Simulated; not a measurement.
# InGaSe at 2 levels of theory: results, times and hardware

The system is a crystal of composition InGaSe. A run at the r²SCAN level (6 atoms, 12×12×4 k mesh) finished in 39 s, on 1 thread of an Intel Xeon 6975P-C (Granite Rapids). Every run below took under five minutes.

Cell: 6 atoms, space group P6_3mc, edges of 3.969, 3.969 and 11.172 Å, angles of 90°, 90° and 120°, 25.40 Å³ per atom. Single points with forces and stress, run with an electronic-structure code. Settings: a 12×12×4 k mesh; no spin polarisation. Each run used 1 thread of an Intel Xeon 6975P-C (Granite Rapids).

| Method | Basis | Gap (eV) | Pressure (GPa) | Largest force (eV/Å) | Wall time | Notes |
| --- | --- | --- | --- | --- | --- | --- |
| PBE | PAW, 420 eV | none | 0.0 | 0.002 | 1.9 min | also bands on a path, DOS, Bader charges, populations and fields on a grid |
| r²SCAN | PAW, 500 eV | none | −1.5 | 0.047 | 39 s |  |

No ratio is drawn from the two times, since the runs differ in settings.

The r²SCAN run was launched with `dft run input.yaml --threads 1 --pin off --max-ram 2560MiB --backend cpu --events-out ev --progress --plain --runs-dir out`.

Times are wall-clock times, each measured once on a host shared with other jobs, which makes it rough. The program was a development build of December 2026, and later builds may differ in speed. Results belong to these settings; their convergence is not shown here.
